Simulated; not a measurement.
# The cost of calculations on Ga4BAs3

The system is a crystal of composition Ga4BAs3. A run at the r²SCAN level (8 atoms, 8×8×8 k mesh) needed 55 s, on 1 thread of an Intel Xeon 6975P-C (Granite Rapids). Every run below took under five minutes.

Cell: 8 atoms, space group I-42m, edges of 6.724 Å, angles of 131.1°, 131.1° and 71.7°, 21.11 Å³ per atom. Single points with forces and stress, computed with an electronic-structure code. Settings: an 8×8×8 k mesh; no spin polarisation. Each run used 1 thread of an Intel Xeon 6975P-C (Granite Rapids).
- PBE (plane waves to 420 eV with PAW; also bands on a path, DOS, Bader charges, populations and fields on a grid): 3.3 min; no gap, pressure 0.0 GPa, largest force 0.001 eV/Å
- r²SCAN (plane waves to 500 eV with PAW): 55 s; no gap, pressure −2.5 GPa, largest force 0.130 eV/Å

No cost ratio is given, since the runs differ in settings.

The r²SCAN run was launched with `dft run input.yaml --threads 1 --pin off --max-ram 2560MiB --backend cpu --events-out ev --progress --plain --runs-dir out`.

Times are wall-clock times, each measured once on a shared host, where other jobs can slow it. The program was a development build of December 2026, and later builds may differ in speed. Results belong to these settings; their convergence is not shown here.
